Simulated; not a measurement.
The cost of calculations on CH2AlClO2

CH2AlClO2 has 7 atoms, and is taken here as neutral and with spin multiplicity 1. A run at the CCSD(T)/def2-TZVPP level (205 basis functions) took 66 s, on 2 threads of an Intel Xeon at 2.5 GHz. Every run below took under five minutes.

Neighbour distances include: Al–Cl 2.09 Å, Al–O 1.91 Å, Al–C 2.22 Å, C–O 1.26 Å. Single points, computed with an electronic-structure code. Hardware for each run: 2 threads of an Intel Xeon at 2.5 GHz.

Method        Basis                       Energy (hartree)  Correlation energy (hartree)  HOMO–LUMO gap (eV)  Dipole (D)  Wall time  Notes
LDA           def2-TZVPP (205 functions)  −888.68503        –                             4.85                –           4.6 s
BLYP-D4       def2-TZVPP (205 functions)  −892.62258        –                             4.98                –           6.0 s
B97M-V        def2-TZVPP (205 functions)  −892.42570        –                             5.77                –           18 s
r²SCAN-D4     def2-TZVPP (205 functions)  −892.49753        –                             5.61                2.76        13 s       also forces
CAM-B3LYP-D4  def2-TZVPP (205 functions)  −892.60305        –                             10.07               –           9.6 s
HSE06-D4      def2-TZVPP (205 functions)  −892.15397        –                             6.71                –           9.6 s
PBE0-D4       def2-TZVPP (205 functions)  −892.17649        –                             7.50                –           11 s
PBE-QIDH      def2-TZVPP (205 functions)  −891.97588        –                             –                   –           14 s       13 frozen orbitals
MP2           def2-QZVPP (371 functions)  −891.42262        −0.94977                      –                   –           50 s       13 frozen orbitals
RPA@PBE       def2-TZVPP (205 functions)  −891.76196        −1.38329                      –                   –           9.6 s      13 frozen orbitals
CCSD(T)       def2-TZVPP (205 functions)  −891.38295        −0.93898                      –                   –           66 s       13 frozen orbitals

With matching settings and hardware, PBE-QIDH/def2-TZVPP took about 2.9 times as long as LDA/def2-TZVPP, RPA@PBE/def2-TZVPP about 2.1 times and CCSD(T)/def2-TZVPP about 14 times. No ratio to LDA/def2-TZVPP is drawn for r²SCAN-D4/def2-TZVPP or MP2/def2-QZVPP, since the runs differ in settings.

The CCSD(T)/def2-TZVPP run was launched with:
    dft run in.yaml --threads 2 --pin off --events-out ev --progress --plain --max-ram 4352MiB

Times are wall-clock times, each measured once on a host shared with other jobs, which makes it rough. The program was a development build of December 2026, and later builds may differ in speed. Unless noted, its times include a search for a lower state from other starts. The results hold for the settings shown, and need not be converged.
